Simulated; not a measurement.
# CuSi2NH6O: results and run times by method

CuSi2NH6O has 11 atoms, and is taken here as neutral and with spin multiplicity 3, which need not be its ground state. A run at the PBE0/def2-SVPD level (173 basis functions) needed 41 s, on 2 threads of an Arm Neoverse V2. Every run below took under a minute.

Neighbour distances include: Cu–Si 2.15 to 2.70 Å, Cu–N 1.94 Å, Si–O 1.63 to 1.79 Å, Si–N 1.85 Å. Single point, run with an electronic-structure code. Settings: def2-SVPD (173 functions); unrestricted. PBE0 took 41 s on 2 threads of an Arm Neoverse V2. Result: energy −2351.93916 hartree.

Another geometry was used too. Neighbour distances include: Cu–Si 2.24 to 2.93 Å, Cu–N 2.01 Å, Si–O 1.57 to 1.79 Å, Si–N 1.84 Å. Single point, computed with an electronic-structure code. Settings: def2-SVP (125 functions); unrestricted; no search from other starts. r²SCAN-D4 took 7.8 s on 2 threads of an Arm Neoverse V2. Result: energy −2352.43705 hartree.

The PBE0/def2-SVPD run was launched with `dft run input.yaml --threads 2 --pin off --max-ram 4350MiB --events-out events.jsonl --progress --plain --runs-dir runs`.

Times are wall-clock times, each measured once on a shared host, where other jobs can slow it. The program was a development build of December 2026, and later builds may differ in speed. Unless noted, its times include a search for a lower state from other starts. The results hold for the settings shown, and need not be converged.
